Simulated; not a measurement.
# Timings for Fe2C: PBE and r²SCAN

The system is a crystal of composition Fe2C. A relaxation of cell and atoms at the r²SCAN level (6 atoms, 4×4×4 k mesh) took 52 s, on 1 thread of a virtual AMD Turin (Zen 5). Every run below took under a minute.

Starting cell: 6 atoms, space group Pn-3m, edges of 3.831 Å, angles of 90°, 9.37 Å³ per atom. Relaxations of cell and atoms, computed with an electronic-structure code. Further output: populations. Settings: a 4×4×4 k mesh; spin-polarised.

| Method | Basis | Relaxed volume (Å³/atom) | Gap (eV) | Net moment (μB) | Wall time | Hardware |
| --- | --- | --- | --- | --- | --- | --- |
| PBE | PAW, 420 eV | 11.96 | none | 8.02 | 57 s | 1 thread, AMD EPYC 7R43 (Zen 3) |
| r²SCAN | PAW, 500 eV | 12.08 | none | 8.98 | 52 s | 1 thread, virtual AMD Turin (Zen 5) |

No ratio is drawn from the two times, since the runs differ in hardware and settings.

The r²SCAN run was launched with `dft run input.yaml --threads 1 --pin off --max-ram 3072MiB --backend cpu --events-out ev --progress --plain --runs-dir out`.

Times are wall-clock times, each measured once on a shared host, where other jobs can slow it. The times of the program are those of a development build of December 2026. Some runs may not have reached the lowest state. Results belong to these settings; their convergence is not shown here.
